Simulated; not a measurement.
# Timings for C3H5NO: SVWN5, PBE0 and more

C3H5NO (SMILES N=CC1CO1) has 10 atoms, and is taken here as neutral and with spin multiplicity 3, which need not be its ground state. A run at the PBE0-D4/def2-mTZVPP level (130 basis functions) needed 11 s, on 2 threads of an AMD EPYC 9B45 (Zen 5). Every run below took under a minute.

Neighbour distances include: C–O 1.41 to 1.42 Å, C–N 1.26 Å, C–C 1.47 Å, N–H 1.02 Å. Single points, computed with an electronic-structure code. Settings: unrestricted. Each one ran with 2 threads of an AMD EPYC 9B45 (Zen 5).

| Method | Basis | Energy (hartree) | Wall time |
| --- | --- | --- | --- |
| SVWN5 | x2c-TZVPPall (225 functions) | −245.24314 | 8.5 s |
| B97 | ANO-RCC-VTZP (220 functions) | −247.21909 | 21 s |
| PBE0-D4 | def2-mTZVPP (130 functions) | −246.87652 | 11 s |

No ratio to SVWN5/x2c-TZVPPall is drawn for B97/ANO-RCC-VTZP or PBE0-D4/def2-mTZVPP, since the runs differ in settings.

The PBE0-D4/def2-mTZVPP run was launched with `dft run in.yaml --threads 2 --pin off --events-out ev --progress --plain --max-ram 4352MiB`.

Each time is the wall time of a single run on a shared host, where other jobs can slow it. The program was a development build of December 2026, and later builds may differ in speed. Unless noted, its times include a search for a lower state from other starts. The results hold for the settings shown, and need not be converged.
